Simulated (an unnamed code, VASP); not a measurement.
# Timings for YbS: r²SCAN

The system is a crystal of composition YbS. A relaxation at fixed volume at the r²SCAN level (2 atoms, 10×10×10 k mesh) finished in 42 s in the unnamed code, on 2 threads of an Arm Neoverse V1.

Starting cell: 2 atoms, space group P-6m2, edges of 3.850, 3.850 and 3.562 Å, angles of 90°, 90° and 120°, 22.87 Å³ per atom. Relaxation at fixed volume, computed with the unnamed code. Settings: plane waves to 500 eV with PAW; a 10×10×10 k mesh; no spin polarisation. r²SCAN took 42 s on 2 threads of an Arm Neoverse V1. Result: no gap.

Starting cell: 2 atoms, space group P-6m2, edges of 3.797, 3.797 and 3.705 Å, angles of 90°, 90° and 120°, 23.13 Å³ per atom. Relaxation of cell and atoms, computed with VASP 6.6.1. Settings: plane waves to 600 eV with PAW (S, Yb); a 10×10×10 k mesh; no spin polarisation; PBEsol. Result: relaxed volume 21.38 Å³/atom, no gap.

The r²SCAN run was launched with `dft run input.yaml --threads 2 --pin off --max-ram 2662MiB --backend cpu --events-out ev --progress --plain --runs-dir out`.

Each time is the wall time of a single run on a host shared with other jobs, which makes it rough. The unnamed code was a development build of December 2026, and later builds may differ in speed. The results hold for the settings shown, and need not be converged.
